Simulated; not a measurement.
# How long does CCSD(T) take for GaNH3OF?

GaNH3OF (SMILES [F][GaH-]1[NH2+][O]1) has 7 atoms, and is taken here as neutral and with spin multiplicity 1. A run at the CCSD(T)/def2-TZVP level (159 basis functions) needed 44 s, on 2 threads of an Intel Xeon Platinum 8488C (Sapphire Rapids). Every run below took under a minute.

Neighbour distances include: Ga–F 1.74 Å, Ga–O 1.80 Å, Ga–N 2.06 Å, N–O 1.48 Å. Single points, computed with an electronic-structure code. Each run used 2 threads of an Intel Xeon Platinum 8488C (Sapphire Rapids).

| Method | Basis | Energy (hartree) | Wall time | Notes |
| --- | --- | --- | --- | --- |
| r²SCAN-D4 | def2-SVP (89 functions) | −2155.93401 | 0.85 s | no search from other starts |
| HF | STO-3G (36 functions) | −2128.23997 | 0.18 s |  |

No ratio is drawn from the two times, since the runs differ in settings.

Another geometry was used too. Neighbour distances include: Ga–F 1.76 Å, Ga–O 1.86 Å, Ga–N 2.09 Å, N–O 1.46 Å. Single point, run with an electronic-structure code. Settings: def2-TZVP (159 functions). CCSD(T) (12 frozen orbitals) took 44 s on 2 threads of an Intel Xeon Platinum 8488C (Sapphire Rapids). Result: energy −2154.81380 hartree, correlation energy −0.96526 hartree.

The CCSD(T)/def2-TZVP run was launched with `dft run input.yaml --threads 2 --pin off --max-ram 4350MiB --events-out events.jsonl --progress --plain --runs-dir runs`.

Each time is the wall time of a single run on a host shared with other jobs, which makes it rough. The times of the program are those of a development build of December 2026. Unless noted, its times include a search for a lower state from other starts. Results belong to these settings; their convergence is not shown here.
